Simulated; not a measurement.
What r²SCAN and CCSD(T) cost for C2H10BrNSi2

C2H10BrNSi2 (SMILES CC[SiH](N)[SiH2]Br) has 16 atoms, and is taken here as neutral and with spin multiplicity 1. A run at the CCSD(T)/def2-SVP level (160 basis functions) needed 43 s, on 4 threads of an Arm Neoverse V1.

Neighbour distances include: Si–Br 2.27 Å, Si–Si 2.36 Å, Si–N 1.75 Å, Si–C 1.90 Å. Single points, computed with an electronic-structure code. Each one ran with 4 threads of an Arm Neoverse V1.

Method   Basis                       Energy (hartree)  Correlation energy (hartree)  HOMO–LUMO gap (eV)  Dipole (D)  Wall time  Notes
PBE0     def2-SVPD (229 functions)   −3288.92347       –                             6.36                2.14        8.1 s      also forces
MP2      def2-TZVPP (365 functions)  −3287.54197       −1.09329                      –                   –           12 s       22 frozen orbitals
CCSD(T)  def2-SVP (160 functions)    −3286.75949       −0.98801                      –                   –           43 s       22 frozen orbitals

No ratio to PBE0/def2-SVPD is drawn for MP2/def2-TZVPP or CCSD(T)/def2-SVP, since the runs differ in settings.

Another geometry was used too. Neighbour distances include: Si–Br 2.24 Å, Si–Si 2.31 Å, Si–N 1.72 Å, Si–C 1.91 Å. Single point, computed with an electronic-structure code. Settings: def2-SVP (160 functions); no search from other starts. r²SCAN-D4 took 2.5 s on 4 threads of an Arm Neoverse V1. Result: energy −3289.46237 hartree.

The CCSD(T)/def2-SVP run was launched with:
    dft run input.yaml --threads 4 --pin off --max-ram 7830MiB --events-out events.jsonl --progress --plain --runs-dir runs

Each time is the wall time of a single run on a host shared with other jobs, which makes it rough. The program was a development build of December 2026, and later builds may differ in speed. Unless noted, its times include a search for a lower state from other starts. Results belong to these settings; their convergence is not shown here.
